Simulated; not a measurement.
What PBE and PBE0 cost for Mo3O9

Mo3O9 has 12 atoms, and is taken here with a charge of −1 and with spin multiplicity 2. A run at the PBE0-D4/def2-TZVP level (399 basis functions) finished in 14 s, on one NVIDIA H100 GPU and 2 threads of an AMD EPYC 7R13 (Zen 3). Every run below took under a minute.

Neighbour distances: Mo–Mo 3.53 Å, Mo–O 1.69 to 1.90 Å. Single points, run with an electronic-structure code. Settings: def2-TZVP (399 functions); unrestricted; no search from other starts; core potential. Each run used one NVIDIA H100 GPU and 2 threads of an AMD EPYC 7R13 (Zen 3).

Method   Energy (hartree)  Wall time  Notes
PBE-D4   −882.09922        6.5 s      started from an earlier run
B97M-V   −882.41795        12 s       started from an earlier run
PBE0-D4  −881.81967        14 s

No ratio to PBE-D4 is drawn for B97M-V or PBE0-D4, because of different settings or a start from an earlier run.

The PBE0-D4 run was launched with:
    dft run in.yaml --threads 2 --pin off --events-out ev --progress --plain --max-ram 32768MiB --backend cuda --devices 0, --max-vram 18GiB

Each time is the wall time of a single run on a host shared with other jobs, which makes it rough. Other jobs may have used the GPU too. The program was a development build of December 2026, and later builds may differ in speed. The results hold for the settings shown, and need not be converged.
